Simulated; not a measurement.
How long does r²SCAN take for AlGeSiH5F?

AlGeSiH5F has 9 atoms, and is taken here with a charge of +1 and with spin multiplicity 1. A run at the r²SCAN-D4/def2-SVP level (107 basis functions) needed 1.2 s, on 2 threads of an Intel Xeon 6975P-C (Granite Rapids). Every run below took under ten seconds.

Neighbour distances include: Ge–F 2.06 Å, Al–Si 2.60 Å, Al–F 1.82 Å, Ge–H 1.64 Å. Single points, computed with an electronic-structure code. Hardware for each run: 2 threads of an Intel Xeon 6975P-C (Granite Rapids).

Method     Basis                     Energy (hartree)  HOMO–LUMO gap (eV)  Wall time  Notes
r²SCAN-D4  def2-SVP (107 functions)  −2710.84769       1.46                1.2 s      no search from other starts
HF         STO-3G (46 functions)     −2677.10458       –                   0.16 s

No cost ratio is given, since the runs differ in settings.

The r²SCAN-D4/def2-SVP run was launched with:
    dft run input.yaml --threads 2 --pin off --max-ram 4350MiB --events-out events.jsonl --progress --plain --runs-dir runs

Each time is the wall time of a single run on a host shared with other jobs, which makes it rough. The program was a development build of December 2026, and later builds may differ in speed. Unless noted, its times include a search for a lower state from other starts. Results belong to these settings; their convergence is not shown here.
